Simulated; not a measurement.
# CH7NO3SSi at 2 levels of theory: results, times and hardware

CH7NO3SSi (SMILES NC(O)(O)O[SiH2]S) has 14 atoms, and is taken here as neutral and with spin multiplicity 1. A geometry optimisation at the B3LYP/def2-SVP level (141 basis functions) finished in 85 s, on 2 threads of an Intel Xeon Platinum 8488C (Sapphire Rapids).

Neighbour distances at the start include: Si–S 2.12 Å, Si–O 1.66 Å, C–O 1.36 to 1.42 Å, C–N 1.43 Å. Geometry optimisation, computed with an electronic-structure code. Settings: def2-SVP (141 functions). B3LYP took 85 s on 2 threads of an Intel Xeon Platinum 8488C (Sapphire Rapids). Result: energy −1010.07773 hartree, dipole 2.92 D.

Neighbour distances at the start include: Si–S 2.12 Å, Si–O 1.66 Å, C–O 1.36 to 1.42 Å, C–N 1.43 Å. Geometry optimisation, computed with an electronic-structure code. Settings: STO-3G (50 functions); no search from other starts. PBE-D4 took 2.4 min on 1 thread of an Arm Neoverse V1. Result: energy −997.65803 hartree, dipole 1.57 D.

The B3LYP/def2-SVP run was launched with `dft run input.yaml --threads 2 --pin off --max-ram 3072MiB --backend cpu --events-out ev --progress --plain --runs-dir out`.

Times are wall-clock times, each measured once on a host shared with other jobs, which makes it rough. The times of the program are those of a development build of December 2026. Unless noted, its times include a search for a lower state from other starts. Results belong to these settings; their convergence is not shown here.
